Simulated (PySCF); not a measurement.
The cost of calculations on Si5N5H10F5

Si5N5H10F5 (SMILES F[SiH]1N[SiH](F)N[SiH](F)N[SiH](F)N[SiH](F)N1) has 25 atoms, and is taken here as neutral and with spin multiplicity 1. An NMR calculation at the PBE0/6-31G* level (250 basis functions) finished in 93 s in PySCF, on 1 thread of an Arm Neoverse V1. Every run below took under five minutes.

Neighbour distances: Si–F 1.61 to 1.62 Å, Si–N 1.71 to 1.73 Å, Si–H 1.45 to 1.46 Å, N–H 1.00 to 1.01 Å. NMR calculations, computed with PySCF 2.14.0 (with in-house routines). Settings: 6-31G* (250 functions); density fitting. Each run used 1 thread of an Arm Neoverse V1.

Method  Mean H shielding (ppm)  HOMO–LUMO gap (eV)  Wall time
revPBE  29.01                   5.82                2.2 min
PBE0    29.01                   8.08                93 s

On like hardware and at like settings, PBE0 took about 0.71 times as long as revPBE. A ratio under one can come from fewer iterations or a quieter host.

Times are wall-clock times, each measured once on a shared host, where other jobs can slow it. The results hold for the settings shown, and need not be converged.
